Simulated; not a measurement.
# Timings for K7Ta8SnO24: PBEsol and HSE06

The system is a supercell of composition K7Ta8SnO24 with a charge of +1 per cell. A run at the HSE06 level (40 atoms, 1×1×1 shifted k mesh) finished in 75 s, on 7 threads of an Arm Neoverse V2. Every run below took under five minutes.

Cell: 40 atoms, edges of 7.971 Å, angles of 90°, 12.66 Å³ per atom. Single point with forces, populations and analysis of states, run with an electronic-structure code. Settings: plane waves to 420 eV with PAW; a 1×1×1 shifted k mesh; no spin polarisation; symmetry off. HSE06 took 75 s on 7 threads of an Arm Neoverse V2. Result: gap 4.31 eV, largest force 0.142 eV/Å.

Starting cell: 40 atoms, edges of 7.971 Å, angles of 90°, 12.66 Å³ per atom. Its atoms' positions may differ from those above. Relaxation of the atoms, run with an electronic-structure code. Further output: populations. Settings: plane waves to 420 eV with PAW; a 1×1×1 shifted k mesh; no spin polarisation; symmetry off. PBEsol took 13 s on 7 threads of an Arm Neoverse V2. Result: gap 3.14 eV.

The HSE06 run was launched with `dft run in.yaml --threads 7 --pin off --max-ram 13300MiB --runs-dir r --events-out ev --progress --plain`.

Each time is the wall time of a single run on a shared host, where other jobs can slow it. The program was a development build of December 2026, and later builds may differ in speed. Gaps lie between the cell's highest filled and lowest empty level on the k mesh. The 1×1×1 mesh is coarse, and a denser one would cost more. Results belong to these settings; their convergence is not shown here.
